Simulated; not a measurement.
What HF and r²SCAN cost for CH4AlNSn

CH4AlNSn has 8 atoms, and is taken here as neutral and with spin multiplicity 1. A run at the r²SCAN-D4/def2-SVP level (92 basis functions) finished in 6.6 s, on 1 thread of an AMD EPYC (Zen 3). Every run below took under ten seconds.

Neighbour distances include: Al–Sn 2.88 Å, Sn–N 2.35 Å, Sn–C 2.18 Å, Al–N 1.87 Å. Single points, computed with an electronic-structure code. Each one ran with 1 thread of an AMD EPYC (Zen 3).

Method     Basis                    Energy (hartree)  Wall time  Notes
r²SCAN-D4  def2-SVP (92 functions)  −551.79296        6.6 s      no search from other starts; core potential
HF         STO-3G (50 functions)    −6295.67369       2.6 s

No ratio is drawn from the two times, since the runs differ in settings.

The r²SCAN-D4/def2-SVP run was launched with:
    dft run input.yaml --threads 1 --pin off --max-ram 2610MiB --events-out events.jsonl --progress --plain --runs-dir runs

Each time is the wall time of a single run on a host shared with other jobs, which makes it rough. The program was a development build of December 2026, and later builds may differ in speed. Unless noted, its times include a search for a lower state from other starts. The results hold for the settings shown, and need not be converged.
